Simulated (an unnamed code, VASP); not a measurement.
# Timings for MnZn2: PBE and r²SCAN

The system is a crystal of composition MnZn2. A run at the r²SCAN level (6 atoms, 4×4×4 k mesh) finished in 24 s in the unnamed code, on 1 thread of an Arm Neoverse V1.

Starting cell: 6 atoms, space group Fd-3m, edges of 4.897 Å, angles of 60°, 13.84 Å³ per atom. Relaxation of cell and atoms, computed with VASP 6.6.1. Further output: populations. Settings: plane waves to 500 eV with PAW (Mn_pv, Zn); a 4×4×4 k mesh; spin-polarised; PBE. Result: relaxed volume 14.61 Å³/atom, no gap, net moment 7.20 μB.

A busy host probably lengthened the run of PBE.

Another cell: 6 atoms, space group Fd-3m, edges of 4.847 Å, angles of 60°, 13.42 Å³ per atom. Single point with forces, stress and populations, run with the unnamed code. Settings: plane waves to 500 eV with PAW; a 4×4×4 k mesh; spin-polarised. r²SCAN took 24 s on 1 thread of an Arm Neoverse V1. Result: no gap, pressure 9.0 GPa, net moment 7.71 μB.

The r²SCAN run was launched with `dft run input.yaml --threads 1 --pin off --max-ram 2560MiB --backend cpu --events-out ev --progress --plain --runs-dir out`.

Each time is the wall time of a single run on a host shared with other jobs, which makes it rough. The times of the unnamed code are those of a development build of December 2026. Some runs may not have reached the lowest state. Results belong to these settings; their convergence is not shown here.
